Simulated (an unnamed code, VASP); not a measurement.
What PBE and HSE06 cost for LiBeSb

The system is a crystal of composition LiBeSb. A run at the HSE06 level (6 atoms, 6×6×2 k mesh) finished in 41 s in the unnamed code, on one NVIDIA H100 GPU and 2 threads of an AMD EPYC 7R13 (Zen 3).

Cell: 6 atoms, space group P6_3mc, edges of 4.163, 4.163 and 6.769 Å, angles of 90°, 90° and 120°, 16.93 Å³ per atom. Single points with forces, stress and bands on a path, computed with the unnamed code. Settings: no spin polarisation.

Method  Basis        k mesh   Gap (eV)  Pressure (GPa)  Largest force (eV/Å)  Wall time  Hardware                                            Notes
PBE     PAW, 420 eV  12×12×4  0.87      0.1             0.020                 11 s       2 threads, AMD EPYC 7R13 (Zen 3)
r²SCAN  PAW, 500 eV  12×12×4  1.13      0.0             0.003                 16 s       2 threads, AMD EPYC 7R13 (Zen 3)
HSE06   PAW, 420 eV  6×6×2    1.33      −0.9            0.038                 41 s       1 × NVIDIA H100 + 2 threads, AMD EPYC 7R13 (Zen 3)  also fields on a grid
PBE0    PAW, 420 eV  6×6×2    1.96      −0.9            0.038                 47 s       1 × NVIDIA H100 + 2 threads, AMD EPYC 7R13 (Zen 3)

No ratio to PBE is drawn for r²SCAN, HSE06 or PBE0, since the runs differ in hardware or settings.

Starting cell: 6 atoms, space group P6_3mc, edges of 4.166, 4.166 and 6.765 Å, angles of 90°, 90° and 120°, 16.95 Å³ per atom. Relaxation of cell and atoms, run with VASP 6.6.1. Settings: plane waves to 830 eV with PAW (Be, Li_sv, Sb); a 6×6×4 k mesh; no spin polarisation; r²SCAN with 1 MPI rank on an AMD EPYC 9R14 (Zen 4). Result: relaxed volume 16.98 Å³/atom, gap 1.16 eV.

r²SCAN includes a first relaxation with PBE.

Each step of the r²SCAN (VASP) run was launched with:
    mpirun -np 1 vasp_std > vasp.out

Times are wall-clock times, each measured once on a shared host, where other jobs can slow it. Other jobs may have used the GPU too. The times of the unnamed code are those of a development build of December 2026. Gaps are read on the k mesh, which can miss the band edges. The results hold for the settings shown, and need not be converged.
